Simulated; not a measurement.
# How long does CCSD(T) take for AlSiH2O?

AlSiH2O has 5 atoms, and is taken here with a charge of −1 and with spin multiplicity 1. A run at the CCSD(T)/def2-TZVPPD level (170 basis functions) needed 19 s, on 2 threads of an Arm Neoverse V2. Every run below took under a minute.

Neighbour distances: Al–Si 2.39 Å, Si–O 1.65 Å, Al–O 1.84 Å, Al–H 1.62 Å. Single points, run with an electronic-structure code. Settings: def2-TZVPPD (170 functions). Hardware for each run: 2 threads of an Arm Neoverse V2.

| Method | Energy (hartree) | Correlation energy (hartree) | HOMO–LUMO gap (eV) | Wall time | Notes |
| --- | --- | --- | --- | --- | --- |
| PBE-D4 | −608.09492 | – | – | 2.2 s |  |
| r²SCAN-D4 | −608.36250 | – | – | 4.5 s |  |
| B3LYP-D4 | −608.50754 | – | – | 2.6 s |  |
| PBE0-D4 | −608.13611 | – | 2.42 | 2.1 s |  |
| ωB97M-V | −608.39525 | – | – | 8.5 s |  |
| CCSD(T) | −607.44320 | −0.48783 | – | 19 s | 11 frozen orbitals |

At the same numerical settings on the same kind of machine, r²SCAN-D4 took about 2.1 times as long as PBE-D4, ωB97M-V about 3.9 times and CCSD(T) about 8.8 times. The highest filled level lies above zero in at least one run, where the extra charge is then held only by the finite basis.

The CCSD(T) run was launched with `dft run in.yaml --threads 2 --pin off --events-out ev --progress --plain --max-ram 4352MiB`.

Times are wall-clock times, each measured once on a shared host, where other jobs can slow it. The program was a development build of December 2026, and later builds may differ in speed. Unless noted, its times include a search for a lower state from other starts. The results hold for the settings shown, and need not be converged.
